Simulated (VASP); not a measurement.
# Timings for Pb2O2: PBE and r²SCAN

The system is a sheet of composition Pb2O2. A run at the r²SCAN level (4 atoms, 6×6×1 k mesh) needed 11 min in VASP, with 1 MPI rank on an Intel Xeon (Emerald Rapids).

Cell: 4 atoms, edges of 4.049, 4.049 and 28.523 Å, angles of 90°. Single points with forces and stress, computed with VASP 6.6.1. Settings: a 6×6×1 k mesh; no spin polarisation. Each run used 1 MPI rank on an Intel Xeon (Emerald Rapids).

| Method | Basis | Gap (eV) | Largest force (eV/Å) | Wall time | Notes |
| --- | --- | --- | --- | --- | --- |
| PBE | PAW (O, Pb_d), 520 eV | 2.48 | 0.035 | 2.7 min |  |
| r²SCAN | PAW (O, Pb_d), 580 eV | 2.93 | 0.325 | 11 min | also fields on a grid |

No ratio is drawn from the two times, since the runs differ in settings. The time of r²SCAN includes a first step with PBE, which took 2.7 min.

Each step of the r²SCAN run was launched with `mpirun -np 1 vasp_std > vasp.out`.

Each time is the wall time of a single run on a host shared with other jobs, which makes it rough. Gaps are read on the k mesh, which can miss the band edges. Results belong to these settings; their convergence is not shown here.
